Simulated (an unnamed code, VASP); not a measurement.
# HoPb3 at 2 levels of theory: results, times and hardware

The system is a crystal of composition HoPb3. A run at the HSE06 level (4 atoms, 2×2×2 k mesh) finished in 28 min in VASP, with 1 MPI rank on an AMD EPYC (Zen 5).

Cell: 4 atoms, space group Pm-3m, edges of 4.771 Å, angles of 90°, 27.15 Å³ per atom. Single point with populations, run with VASP 6.6.1. Settings: plane waves to 520 eV with PAW (Ho, Pb_d); a 2×2×2 k mesh; spin-polarised. HSE06 took 28 min with 1 MPI rank on an AMD EPYC (Zen 5). Result: no gap, pressure 4.3 GPa, net moment 3.86 μB.

The time of HSE06 includes a first step with PBE, which took 51 s.

Starting cell: 4 atoms, space group Pm-3m, edges of 4.899 Å, angles of 90°, 29.39 Å³ per atom. Relaxation of cell and atoms, run with the unnamed code. Settings: plane waves to 690 eV with PAW (another set); a 10×10×10 k mesh; no spin polarisation; PBE. Result: relaxed volume 29.11 Å³/atom, no gap.

Each step of the HSE06 run was launched with `mpirun -np 1 vasp_std > vasp.out`.

Times are wall-clock times, each measured once on a host shared with other jobs, which makes it rough. The unnamed code was a development build of December 2026. The 2×2×2 mesh is coarse, and a denser one would cost more. Some runs may not have reached the lowest state. The results hold for the settings shown, and need not be converged.
